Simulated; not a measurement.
# The cost of calculations on CuInBGeH2F

CuInBGeH2F has 7 atoms, and is taken here as neutral and with spin multiplicity 1. A run at the r²SCAN-D4/def2-SVP level (127 basis functions) took 2.4 s, on 2 threads of an Intel Xeon 6975P-C (Granite Rapids). Every run below took under ten seconds.

Neighbour distances include: In–Ge 2.88 Å, Cu–In 3.15 Å, Cu–Ge 2.76 Å, In–F 2.45 Å. Single points, computed with an electronic-structure code. Each run used 2 threads of an Intel Xeon 6975P-C (Granite Rapids).

| Method | Basis | Energy (hartree) | HOMO–LUMO gap (eV) | Wall time | Notes |
| --- | --- | --- | --- | --- | --- |
| r²SCAN-D4 | def2-SVP (127 functions) | −4032.96549 | 1.10 | 2.4 s | no search from other starts; core potential |
| HF | STO-3G (75 functions) | −9478.40699 | – | 8.4 s |  |

No ratio is drawn from the two times, since the runs differ in settings.

The r²SCAN-D4/def2-SVP run was launched with `dft run input.yaml --threads 2 --pin off --max-ram 4350MiB --events-out events.jsonl --progress --plain --runs-dir runs`.

Times are wall-clock times, each measured once on a host shared with other jobs, which makes it rough. The times of the program are those of a development build of December 2026. Unless noted, its times include a search for a lower state from other starts. Results belong to these settings; their convergence is not shown here.
